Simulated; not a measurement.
# What PBE and HSE06 cost for Y2AsP

The system is a crystal of composition Y2AsP. A run at the HSE06 level (4 atoms, 4×4×2 k mesh) needed 11 s, on 4 threads of an Arm Neoverse V2. Every run below took under a minute.

Cell: 4 atoms, space group P4/mmm, edges of 4.070, 4.070 and 5.752 Å, angles of 90°, 23.82 Å³ per atom. Single points with forces and stress, computed with an electronic-structure code. Settings: no spin polarisation.

| Method | Basis | k mesh | Gap (eV) | Pressure (GPa) | Wall time | Hardware | Notes |
| --- | --- | --- | --- | --- | --- | --- | --- |
| PBE | PAW, 420 eV | 4×4×4 | none | −0.4 | 0.74 s | 4 threads, Arm Neoverse V2 |  |
| r²SCAN | PAW, 500 eV | 6×6×4 | none | 0.0 | 4.4 s | 2 threads, Intel Xeon Platinum 8488C (Sapphire Rapids) | also bands on a path |
| HSE06 | PAW, 420 eV | 4×4×2 | none | −0.8 | 11 s | 4 threads, Arm Neoverse V2 | also fields on a grid |

No ratio to PBE is drawn for r²SCAN or HSE06, since the runs differ in hardware or settings.

Starting cell: 4 atoms, space group P4/mmm, edges of 4.064, 4.064 and 5.750 Å, angles of 90°, 23.74 Å³ per atom. Relaxation of cell and atoms, computed with an electronic-structure code. Settings: plane waves to 500 eV with PAW; a 6×6×4 k mesh; no spin polarisation. r²SCAN took 12 s on 2 threads of an Intel Xeon Platinum 8488C (Sapphire Rapids). Result: relaxed volume 23.82 Å³/atom, no gap.

The HSE06 run was launched with `dft run input.yaml --threads 4 --pin off --max-ram 3686MiB --backend cpu --events-out ev --progress --plain --runs-dir out`.

Each time is the wall time of a single run on a shared host, where other jobs can slow it. The times of the program are those of a development build of December 2026. The 4×4×2 mesh is coarse, and a denser one would cost more. Results belong to these settings; their convergence is not shown here.
